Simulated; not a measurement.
# CBeO2Te: results and run times by method

CBeO2Te has 5 atoms, and is taken here as neutral and with spin multiplicity 3, which need not be its ground state. A run at the PBE0/def2-TZVPD level (198 basis functions) took 28 s, on 2 threads of an Arm Neoverse V1. Every run below took under a minute.

Neighbour distances include: C–Te 2.63 Å, Be–Te 2.18 Å, C–O 1.19 to 1.32 Å, Be–O 1.55 Å. Single point, run with an electronic-structure code. Settings: def2-TZVPD (198 functions); unrestricted; core potential. PBE0 took 28 s on 2 threads of an Arm Neoverse V1. Result: energy −471.14926 hartree.

Another geometry was used too. Neighbour distances include: C–Te 2.25 Å, Be–Te 2.20 Å, C–O 1.19 to 1.29 Å, Be–O 1.51 Å. Single point, computed with an electronic-structure code. Settings: def2-SVP (77 functions); unrestricted; no search from other starts; core potential. r²SCAN-D4 took 3.9 s on 2 threads of an Arm Neoverse V1. Result: energy −471.11094 hartree.

The PBE0/def2-TZVPD run was launched with `dft run input.yaml --threads 2 --pin off --max-ram 4350MiB --events-out events.jsonl --progress --plain --runs-dir runs`.

Each time is the wall time of a single run on a host shared with other jobs, which makes it rough. The times of the program are those of a development build of December 2026. Unless noted, its times include a search for a lower state from other starts. The results hold for the settings shown, and need not be converged.
